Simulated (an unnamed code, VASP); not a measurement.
# GeSe: results and run times by method

The system is a crystal of composition GeSe. A run at the G₀W₀@PBE level (8 atoms, 2×4×4 k mesh) took 80 s in the unnamed code, on one NVIDIA H100 GPU and 2 threads of an AMD EPYC 7R13 (Zen 3).

Cell: 8 atoms, space group Pnma, edges of 10.790, 3.820 and 4.380 Å, angles of 90°, 22.57 Å³ per atom. Single points, run with the unnamed code. Settings: no spin polarisation.

| Method | Basis | k mesh | Gap (eV) | Pressure (GPa) | Largest force (eV/Å) | Wall time | Hardware | Notes |
| --- | --- | --- | --- | --- | --- | --- | --- | --- |
| PBE | PAW, 420 eV | 2×4×4 | 0.73 | 3.2 | 0.238 | 11 s | 1 thread, Intel Xeon Platinum 8259CL (Cascade Lake) | also forces and stress |
| r²SCAN | PAW, 500 eV | 3×7×6 | 0.85 | 1.9 | 0.212 | 43 s | 4 threads, Intel Xeon at 2.7 GHz | also forces, stress, bands on a path and band characters |
| HSE06 | PAW, 420 eV | 2×6×4 | 1.24 | 1.3 | 0.165 | 4.4 min | 1 × NVIDIA H100 + 2 threads, AMD EPYC 7R13 (Zen 3) | also forces, stress and bands on a path |
| PBE0 | PAW, 420 eV | 2×6×4 | 1.90 | 1.3 | 0.184 | 99 s | 1 × NVIDIA H100 + 2 threads, AMD EPYC 7R13 (Zen 3) | also forces, stress and bands on a path |
| G₀W₀@HSE06 | PAW, 420 eV | 2×4×4 | 1.27 | – | – | 1.8 min | 1 × NVIDIA H100 + 2 threads, AMD EPYC 7R13 (Zen 3) | 409 empty bands; screening to 100 eV; contour deformation |
| G₀W₀@PBE | PAW, 420 eV | 2×4×4 | 1.15 | – | – | 80 s | 1 × NVIDIA H100 + 2 threads, AMD EPYC 7R13 (Zen 3) | 908 empty bands; screening to 170 eV; contour deformation |

No ratio to PBE is drawn for the higher levels, since the runs differ in hardware and settings. The 1.27 eV of G₀W₀@HSE06 is a quasiparticle gap; its starting point has 1.24 eV.

Starting cell: 8 atoms, space group Pnma, edges of 11.003, 3.883 and 4.417 Å, angles of 90°, 23.59 Å³ per atom. Relaxations of cell and atoms, run with VASP 6.6.1. Settings: a 2×6×6 k mesh; no spin polarisation.

| Method | Basis | Relaxed volume (Å³/atom) | Gap (eV) |
| --- | --- | --- | --- |
| PBE-D4 | PAW (Ge_d, Se), 500 eV | 22.46 | 0.47 |
| r²SCAN+rVV10 | PAW (Ge_d, Se), 550 eV | 23.73 | 1.01 |

Each step of the r²SCAN+rVV10 run was launched with `mpirun -np 4 vasp_std > vasp.out`.

Each time is the wall time of a single run on a host shared with other jobs, which makes it rough. Other jobs may have used the GPU too. The times of the unnamed code are those of a development build of December 2026. Gaps are read on the k mesh, which can miss the band edges. The results hold for the settings shown, and need not be converged.
